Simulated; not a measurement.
CH3B at 10 levels of theory: results, times and hardware

CH3B has 5 atoms, and is taken here with a charge of +1 and with spin multiplicity 2. A run at the CCSD(T)/def2-QZVPP level (204 basis functions) needed 17 s, on 4 threads of an Arm Neoverse V2. Every run below took under a minute.

Neighbour distances: B–C 1.53 Å, C–H 1.10 Å. Single points, run with an electronic-structure code. Settings: unrestricted.

Method   Basis                       Energy (hartree)  Correlation energy (hartree)  Wall time  Hardware                                            Notes
BLYP     def2-QZVPP (204 functions)  −64.31469         –                             3.7 s      1 thread, Arm Neoverse V2
PBE      def2-QZVPP (204 functions)  −64.24174         –                             3.7 s      1 thread, Arm Neoverse V2
B97M-V   def2-QZVPP (204 functions)  −64.35624         –                             11 s       1 thread, Arm Neoverse V2
r²SCAN   def2-QZVPP (204 functions)  −64.30304         –                             6.5 s      1 thread, Arm Neoverse V2
HF       def2-QZVPP (204 functions)  −63.93538         –                             1.7 s      1 thread, Arm Neoverse V2
B3LYP    def2-QZVPP (204 functions)  −64.35132         –                             4.2 s      1 thread, Arm Neoverse V2
PBE0     def2-QZVPP (204 functions)  −64.25511         –                             3.4 s      1 thread, Arm Neoverse V2
ωB97M-V  def2-QZVPP (204 functions)  −64.30215         –                             10 s       1 thread, Arm Neoverse V2
B2PLYP   def2-QZVPP (204 functions)  −64.28191         –                             8.0 s      1 thread, Arm Neoverse V2                           2 frozen orbitals
CCSD(T)  def2-TZVPP (104 functions)  −64.17835         −0.24588                      9.5 s      1 × NVIDIA H100 + 2 threads, AMD EPYC 7R13 (Zen 3)  2 frozen orbitals
CCSD(T)  def2-QZVPP (204 functions)  −64.19319         −0.25781                      17 s       4 threads, Arm Neoverse V2                          2 frozen orbitals

No ratio to PBE/def2-QZVPP is drawn for the higher levels, because of different hardware or settings or searches for a lower state.

The CCSD(T)/def2-QZVPP run was launched with:
    dft run in.yaml --threads 4 --pin off --events-out ev --progress --plain --max-ram 9574MiB

Times are wall-clock times, each measured once on a host shared with other jobs, which makes it rough. Other jobs may have used the GPU too. The program was a development build of December 2026, and later builds may differ in speed. Unless noted, its times include a search for a lower state from other starts. The results hold for the settings shown, and need not be converged.
